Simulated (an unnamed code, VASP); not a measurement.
# What r²SCAN cost for LiY

The system is a crystal of composition LiY. A relaxation of cell and atoms at the r²SCAN level (2 atoms, 12×12×12 k mesh) finished in 30 s in the unnamed code, on 1 thread of an Arm Neoverse V2.

Starting cell: 2 atoms, space group Pm-3m, edges of 3.648 Å, angles of 90°, 24.27 Å³ per atom. Relaxation of cell and atoms, computed with the unnamed code. Settings: plane waves to 500 eV with PAW; a 12×12×12 k mesh; no spin polarisation. r²SCAN took 30 s on 1 thread of an Arm Neoverse V2. Result: relaxed volume 26.22 Å³/atom, no gap.

Another cell: 2 atoms, space group Pm-3m, edges of 3.718 Å, angles of 90°, 25.70 Å³ per atom. Single point with fields on a grid, run with VASP 6.6.1. Settings: plane waves to 520 eV with PAW (Li_sv, Y_sv); a 6×6×6 k mesh; no spin polarisation; PBE. Result: no gap.

A busy host probably lengthened the run of PBE.

The r²SCAN run was launched with `dft run input.yaml --threads 1 --pin off --max-ram 2560MiB --backend cpu --events-out ev --progress --plain --runs-dir out`.

Each time is the wall time of a single run on a shared host, where other jobs can slow it. The unnamed code was a development build of December 2026, and later builds may differ in speed. The results hold for the settings shown, and need not be converged.
